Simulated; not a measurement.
# How long does r²SCAN take for Mo36C5NH5?

The system is a slab of composition Mo36C5NH5. A run at the r²SCAN level (47 atoms, 4×4×1 k mesh) took 1.9 min, on 8 threads of an Intel Xeon Platinum 8488C (Sapphire Rapids). Every run below took under five minutes.

Cell: 47 atoms, edges of 9.450, 8.184 and 23.182 Å, angles of 90°, 90° and 54.7°. Single points with forces, run with an electronic-structure code. Settings: a 4×4×1 k mesh; no spin polarisation.
- LDA (plane waves to 420 eV with PAW): 4.4 s on one NVIDIA H100 GPU and 4 threads of an AMD EPYC 7R13 (Zen 3); no gap, largest force 1.043 eV/Å
- PBE (plane waves to 420 eV with PAW): 4.2 s on one NVIDIA H100 GPU and 4 threads of an AMD EPYC 7R13 (Zen 3); no gap, largest force 0.778 eV/Å
- r²SCAN (plane waves to 500 eV with PAW): 1.9 min on 8 threads of an Intel Xeon Platinum 8488C (Sapphire Rapids); no gap, largest force 0.820 eV/Å
- r²SCAN (plane waves to 500 eV with PAW): 6.3 s on one NVIDIA H100 GPU and 4 threads of an AMD EPYC 7R13 (Zen 3); no gap, largest force 0.820 eV/Å

No ratio to PBE is drawn for r²SCAN (CPU) or r²SCAN (GPU), since the runs differ in hardware or settings. The forces show that the atoms are well away from equilibrium.

The r²SCAN (CPU) run was launched with `dft run input.yaml --threads 8 --pin off --max-ram 15360MiB --backend cpu --events-out ev --progress --plain --runs-dir out`.

Times are wall-clock times, each measured once on a host shared with other jobs, which makes it rough. Other jobs may have used the GPU too. The times of the program are those of a development build of December 2026. The results hold for the settings shown, and need not be converged.
